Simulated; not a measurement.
CH3Cl2Sc at 2 levels of theory: results, times and hardware

CH3Cl2Sc has 7 atoms, and is taken here as neutral and with spin multiplicity 3, which need not be its ground state. A run at the CCSD(T)/def2-SVP level (96 basis functions) finished in 82 s, on 2 threads of an Intel Xeon Platinum 8259CL (Cascade Lake).

Neighbour distances: Sc–Cl 2.34 to 2.77 Å, C–Cl 1.80 Å, C–H 1.10 Å. Single points, run with an electronic-structure code. Settings: unrestricted. Each one ran with 2 threads of an Intel Xeon Platinum 8259CL (Cascade Lake).

Method   Basis                       Energy (hartree)  Correlation energy (hartree)  Wall time  Notes
MP2      def2-TZVPP (221 functions)  −1719.29111       −0.79933                      3.4 min    16 frozen orbitals
CCSD(T)  def2-SVP (96 functions)     −1718.68266       −0.64984                      82 s       16 frozen orbitals

No ratio is drawn from the two times, since the runs differ in settings.

The CCSD(T)/def2-SVP run was launched with:
    dft run input.yaml --threads 2 --pin off --max-ram 5220MiB --events-out events.jsonl --progress --plain --runs-dir runs

Times are wall-clock times, each measured once on a shared host, where other jobs can slow it. The times of the program are those of a development build of December 2026. Unless noted, its times include a search for a lower state from other starts. The results hold for the settings shown, and need not be converged.
